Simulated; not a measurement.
# The cost of calculations on InSnSi2H3

InSnSi2H3 has 7 atoms, and is taken here with a charge of +1 and with spin multiplicity 2. A run at the r²SCAN-D4/def2-SVP level (103 basis functions) finished in 5.1 s, on 2 threads of an Intel Xeon Platinum 8259CL (Cascade Lake).

Neighbour distances: Sn–Si 2.71 to 3.08 Å, Si–Si 2.28 Å, Si–H 1.50 Å. No bond of normal length joins In, SnSi2H, H and H, which come within 2.34 Å. Single points, run with an electronic-structure code. Settings: unrestricted. Each run used 2 threads of an Intel Xeon Platinum 8259CL (Cascade Lake).

| Method | Basis | Energy (hartree) | Wall time | Notes |
| --- | --- | --- | --- | --- |
| r²SCAN-D4 | def2-SVP (103 functions) | −984.77796 | 5.1 s | no search from other starts; core potential |
| HF | STO-3G (75 functions) | −12218.67165 | 19 s |  |

No cost ratio is given, since the runs differ in settings.

The r²SCAN-D4/def2-SVP run was launched with `dft run input.yaml --threads 2 --pin off --max-ram 4350MiB --events-out events.jsonl --progress --plain --runs-dir runs`.

Each time is the wall time of a single run on a shared host, where other jobs can slow it. The times of the program are those of a development build of December 2026. Unless noted, its times include a search for a lower state from other starts. The results hold for the settings shown, and need not be converged.
